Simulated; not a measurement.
# What PBEsol and HSE06 cost for Ag2BrCl

The system is a periodic cell of composition Ag2BrCl. A run at the HSE06 level (64 atoms, 1×1×1 shifted k mesh) finished in 48 s, on one NVIDIA GB300 GPU and 8 threads of an Arm Neoverse V2. Every run below took under a minute.

Cell: 64 atoms, space group P1, edges of 11.131 Å, angles of 90°, 21.55 Å³ per atom. Single point with forces, populations and analysis of states, computed with an electronic-structure code. Settings: plane waves to 420 eV with PAW; a 1×1×1 shifted k mesh; no spin polarisation; symmetry off. HSE06 took 48 s on one NVIDIA GB300 GPU and 8 threads of an Arm Neoverse V2. Result: gap 3.08 eV, largest force 0.041 eV/Å.

Starting cell: 64 atoms, space group P1, edges of 11.123 Å, angles of 90°, 21.50 Å³ per atom. Relaxation of the atoms and part of the cell, computed with an electronic-structure code. Further output: populations. Settings: plane waves to 420 eV with PAW; a 1×1×1 shifted k mesh; no spin polarisation; symmetry off. PBEsol took 7.8 s on one NVIDIA GB300 GPU and 8 threads of an Arm Neoverse V2. Result: relaxed volume 21.55 Å³/atom, gap 1.58 eV.

The HSE06 run was launched with `dft run in.yaml --threads 8 --pin off --max-ram 118750MiB --runs-dir r --events-out ev --progress --plain --backend cuda --devices 0,`.

Each time is the wall time of a single run on a shared host, where other jobs can slow it. Other jobs may have used the GPU too. The times of the program are those of a development build of December 2026. Gaps are read on the k mesh, which can miss the band edges. The results hold for the settings shown, and need not be converged.
